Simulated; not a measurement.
How long does r²SCAN take for YbB6?

The system is a crystal of composition YbB6. A run at the r²SCAN level (7 atoms, 12×12×6 k mesh) needed 57 s, on 1 thread of an Intel Xeon at 2.7 GHz. Every run below took under five minutes.

Cell: 7 atoms, space group C2/m, edges of 3.231, 3.231 and 7.169 Å, angles of 101.9°, 101.9° and 56.1°, 8.62 Å³ per atom. Single points with forces and stress, run with an electronic-structure code. Settings: a 12×12×6 k mesh; no spin polarisation. Hardware for each run: 1 thread of an Intel Xeon at 2.7 GHz.

Method  Basis        Gap (eV)  Pressure (GPa)  Largest force (eV/Å)  Wall time  Notes
PBE     PAW, 420 eV  none      0.0             0.002                 2.8 min    also bands on a path, DOS, Bader charges, populations and fields on a grid
r²SCAN  PAW, 500 eV  none      −1.1            0.051                 57 s

No cost ratio is given, since the runs differ in settings.

The r²SCAN run was launched with:
    dft run input.yaml --threads 1 --pin off --max-ram 2560MiB --backend cpu --events-out ev --progress --plain --runs-dir out

Each time is the wall time of a single run on a shared host, where other jobs can slow it. The program was a development build of December 2026, and later builds may differ in speed. The results hold for the settings shown, and need not be converged.
